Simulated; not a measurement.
# Timings for CH4OSi2: PBE, CCSD(T) and more

CH4OSi2 has 8 atoms, and is taken here as neutral and with spin multiplicity 1. A run at the CCSD(T)/def2-TZVPP level (202 basis functions) finished in 94 s, on 2 threads of an Arm Neoverse V1.

Neighbour distances include: Si–Si 2.30 Å, Si–C 1.69 Å, C–O 1.27 Å, Si–H 1.48 to 1.51 Å. Single points, run with an electronic-structure code. Settings: def2-TZVPP (202 functions). Each run used 2 threads of an Arm Neoverse V1.
- PBE-D4: 3.3 s; energy −694.20943 hartree
- r²SCAN-D4: 6.0 s; energy −694.50921 hartree
- B3LYP-D4: 3.7 s; energy −694.67339 hartree
- PBE0-D4: 4.1 s; energy −694.24875 hartree, HOMO–LUMO gap 2.96 eV
- ωB97M-V: 14 s; energy −694.52386 hartree
- CCSD(T) (12 frozen orbitals): 94 s; energy −693.50230 hartree, correlation energy −0.70722 hartree

With matching settings and hardware, r²SCAN-D4 took about 1.8 times as long as PBE-D4, ωB97M-V about 4.1 times and CCSD(T) about 29 times.

The CCSD(T) run was launched with `dft run in.yaml --threads 2 --pin off --events-out ev --progress --plain --max-ram 4352MiB`.

Each time is the wall time of a single run on a shared host, where other jobs can slow it. The program was a development build of December 2026, and later builds may differ in speed. Unless noted, its times include a search for a lower state from other starts. The results hold for the settings shown, and need not be converged.
